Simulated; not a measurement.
# C4: results and run times by method

C4 has 4 atoms, and is taken here as neutral and with spin multiplicity 5, which need not be its ground state. A run at the CCSD(T)/def2-TZVPP level (124 basis functions) took 6.5 s, on 4 threads of an Arm Neoverse V1, building on an earlier run. Every run below took under ten seconds.

Neighbour distances: C–C 1.41 to 1.69 Å. Single points, computed with an electronic-structure code. Settings: unrestricted; no search from other starts. Each run used 4 threads of an Arm Neoverse V1.

| Method | Basis | Energy (hartree) | Correlation energy (hartree) | Wall time | Notes |
| --- | --- | --- | --- | --- | --- |
| PBE-D4 | def2-TZVP (124 functions) | −151.84708 | – | 1.0 s | started from an earlier run |
| revPBE-D4 | def2-TZVP (124 functions) | −152.01613 | – | 1.0 s | started from an earlier run |
| r²SCAN-D4 | def2-TZVP (124 functions) | −151.95350 | – | 2.2 s | started from an earlier run |
| HF | 6-31G (36 functions) | −150.97575 | – | 0.15 s |  |
| BHLYP-D4 | def2-TZVP (124 functions) | −151.93436 | – | 1.1 s | started from an earlier run |
| r²SCANh-D4 | def2-TZVP (124 functions) | −151.94399 | – | 2.2 s | started from an earlier run |
| ωB97X-V | def2-TZVP (124 functions) | −151.97175 | – | 2.9 s | started from an earlier run |
| B2PLYP | def2-TZVP (124 functions) | −151.89478 | – | 1.5 s | 4 frozen orbitals; started from an earlier run |
| MP2 | def2-TZVP (124 functions) | −151.62127 | −0.48848 | 0.65 s | 4 frozen orbitals; started from an earlier run |
| RPA@PBE | def2-TZVP (124 functions) | −151.92383 | −0.84067 | 1.3 s | 4 frozen orbitals; started from an earlier run |
| CCSD(T) | def2-TZVPP (124 functions) | −151.68480 | −0.55201 | 6.5 s | 4 frozen orbitals; started from an earlier run |

No ratio to PBE-D4/def2-TZVP is drawn for the higher levels, because of different settings or a start from an earlier run. The T1 diagnostic reaches 0.059, so coupled cluster is less dependable here than usual.

The CCSD(T)/def2-TZVPP run was launched with `dft run in.yaml --threads 4 --pin off --events-out ev --progress --plain --max-ram 3916MiB`.

Times are wall-clock times, each measured once on a shared host, where other jobs can slow it. The program was a development build of December 2026, and later builds may differ in speed. Results belong to these settings; their convergence is not shown here.
